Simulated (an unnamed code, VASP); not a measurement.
HgBr2: results and run times by method

The system is a crystal of composition HgBr2. A run at the G₀W₀@PBE level (3 atoms, 6×6×4 k mesh) needed 2.2 min in the unnamed code, on one NVIDIA H100 GPU and 2 threads of an AMD EPYC 7R13 (Zen 3).

Cell: 3 atoms, space group P-3m1, edges of 4.038, 4.038 and 6.238 Å, angles of 90°, 90° and 120°, 29.36 Å³ per atom. Single points, run with the unnamed code. Settings: no spin polarisation.

Method     Basis        k mesh   Gap (eV)  Pressure (GPa)  Largest force (eV/Å)  Wall time  Hardware                                            Notes
PBE        PAW, 420 eV  6×6×4    1.59      2.4             0.109                 1.2 s      4 threads, Arm Neoverse N1                          also forces and stress
r²SCAN     PAW, 500 eV  12×12×4  2.02      1.0             0.002                 8.3 s      2 threads, Arm Neoverse V2                          also forces, stress and bands on a path
HF         PAW, 420 eV  6×6×4    9.36      4.8             0.081                 1.7 min    2 threads, Arm Neoverse V2                          also forces, stress and bands on a path
HSE06      PAW, 420 eV  6×6×4    2.63      0.9             0.137                 80 s       2 threads, Arm Neoverse V2                          also forces, stress and bands on a path
PBE0       PAW, 420 eV  6×6×4    3.30      0.8             0.142                 84 s       2 threads, Arm Neoverse V2                          also forces, stress and bands on a path
G₀W₀@LDA   PAW, 420 eV  6×6×2    2.52      –               –                     4.6 min    2 threads, Arm Neoverse V1                          331 empty bands; screening to 140 eV; contour deformation
G₀W₀@PBE   PAW, 420 eV  6×6×4    2.69      –               –                     2.2 min    1 × NVIDIA H100 + 2 threads, AMD EPYC 7R13 (Zen 3)  937 empty bands; screening to 260 eV; contour deformation
G₀W₀@PBE0  PAW, 420 eV  6×6×4    3.49      –               –                     87 s       1 × NVIDIA H100 + 2 threads, AMD EPYC 7R13 (Zen 3)  482 empty bands; screening to 180 eV; contour deformation

No ratio to PBE is drawn for the higher levels, since the runs differ in hardware and settings. The gap is 1.04 eV wider with HSE06 than with PBE. The 2.52 eV of G₀W₀@LDA is a quasiparticle gap; its starting point has 1.35 eV.

The cell is the same as above. Single points with forces and stress, run with VASP 6.6.1. Settings: a 6×6×4 k mesh; no spin polarisation.

Method  Basis                 Gap (eV)  Pressure (GPa)  Largest force (eV/Å)
PBEsol  PAW (Br, Hg), 520 eV  1.48      −0.2            0.109
HF      PAW (Br, Hg), 400 eV  9.30      4.6             0.091
PBE0    PAW (Br, Hg), 400 eV  3.31      0.9             0.112

Starting cell: 3 atoms, space group P-3m1, edges of 4.070, 4.070 and 6.205 Å, angles of 90°, 90° and 120°, 29.67 Å³ per atom. Relaxation of cell and atoms, computed with the unnamed code. Settings: plane waves to 500 eV with PAW; a 6×6×4 k mesh; no spin polarisation. r²SCAN+rVV10 took 28 s on 2 threads of an Arm Neoverse V2. Result: relaxed volume 29.36 Å³/atom, gap 1.97 eV.

The r²SCAN+rVV10 run was launched with:
    dft run input.yaml --threads 2 --pin off --max-ram 2211MiB --backend cpu --events-out ev --progress --plain --runs-dir out

Each time is the wall time of a single run on a shared host, where other jobs can slow it. Other jobs may have used the GPU too. The times of the unnamed code are those of a development build of December 2026. Gaps are read on the k mesh, which can miss the band edges. The results hold for the settings shown, and need not be converged.
